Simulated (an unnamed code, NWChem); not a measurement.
# How long does CCSD(T) take for GeSi2H7F?

GeSi2H7F (SMILES [F][GeH]([SiH3])[SiH3]) has 11 atoms, and is taken here as neutral and with spin multiplicity 1. A run at the CCSD(T)/def2-SVP level (117 basis functions) finished in 36 s in the unnamed code, on 2 threads of an AMD EPYC (Zen 3).

Neighbour distances: Ge–Si 2.40 Å, Ge–F 1.78 Å, Ge–H 1.56 Å, Si–H 1.50 to 1.51 Å. Single points, run with the unnamed code. Each run used 2 threads of an AMD EPYC (Zen 3).

| Method | Basis | Energy (hartree) | Correlation energy (hartree) | Wall time | Notes |
| --- | --- | --- | --- | --- | --- |
| MP2 | def2-TZVPP (261 functions) | −2757.60938 | −0.76249 | 21 s | 20 frozen orbitals |
| CCSD(T) | def2-SVP (117 functions) | −2756.93297 | −0.68792 | 36 s | 20 frozen orbitals |

No cost ratio is given, since the runs differ in settings.

Another geometry was used too. Neighbour distances: Ge–Si 2.39 Å, Ge–F 1.76 Å, Ge–H 1.54 Å, Si–H 1.48 to 1.49 Å. Single points with forces, computed with NWChem 7.3.0. Settings: def2-SVP (117 functions). Hardware for each run: 1 thread of an Intel Xeon Platinum 8488C (Sapphire Rapids).

| Method | Energy (hartree) |
| --- | --- |
| HF | −2756.24654 |
| PBE0 | −2758.93285 |

The CCSD(T)/def2-SVP run was launched with `dft run input.yaml --threads 2 --pin off --max-ram 5220MiB --events-out events.jsonl --progress --plain --runs-dir runs`.

Each time is the wall time of a single run on a host shared with other jobs, which makes it rough. The unnamed code was a development build of December 2026, and later builds may differ in speed. Unless noted, its times include a search for a lower state from other starts. Results belong to these settings; their convergence is not shown here.
